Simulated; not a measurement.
# The cost of calculations on Al16O23Cl

The system is a supercell of composition Al16O23Cl with a charge of +1 per cell. A run at the HSE06 level (40 atoms, 1×1×1 shifted k mesh) took 17 s, on 8 threads of an Arm Neoverse V2, building on an earlier run.

Cell: 40 atoms, edges of 5.181, 10.361 and 10.361 Å, angles of 55.3°, 8.76 Å³ per atom. Single points with forces, run with an electronic-structure code. Settings: a 1×1×1 shifted k mesh; no spin polarisation. Hardware for each run: 8 threads of an Arm Neoverse V2.
- PBE (plane waves to 550 eV with PAW (an earlier set)): 2.5 s; gap 6.80 eV, largest force 0.017 eV/Å
- r²SCAN (plane waves to 500 eV with PAW (an earlier set)): 3.5 s; gap 7.69 eV, largest force 0.166 eV/Å
- HSE06 (plane waves to 420 eV with PAW (an earlier set); started from an earlier run; also populations and analysis of states): 17 s; gap 8.71 eV, largest force 0.187 eV/Å

No ratio to PBE is drawn for r²SCAN or HSE06, since the runs differ in settings.

The HSE06 run was launched with `dft run input.yaml --threads 8 --pin off --max-ram 18841MiB --backend cpu --events-out ev --progress --plain --runs-dir out`.

Each time is the wall time of a single run on a host shared with other jobs, which makes it rough. The program was a development build of December 2026, and later builds may differ in speed. Gaps lie between the cell's highest filled and lowest empty level on the k mesh. The 1×1×1 mesh is coarse, and a denser one would cost more. Results belong to these settings; their convergence is not shown here.
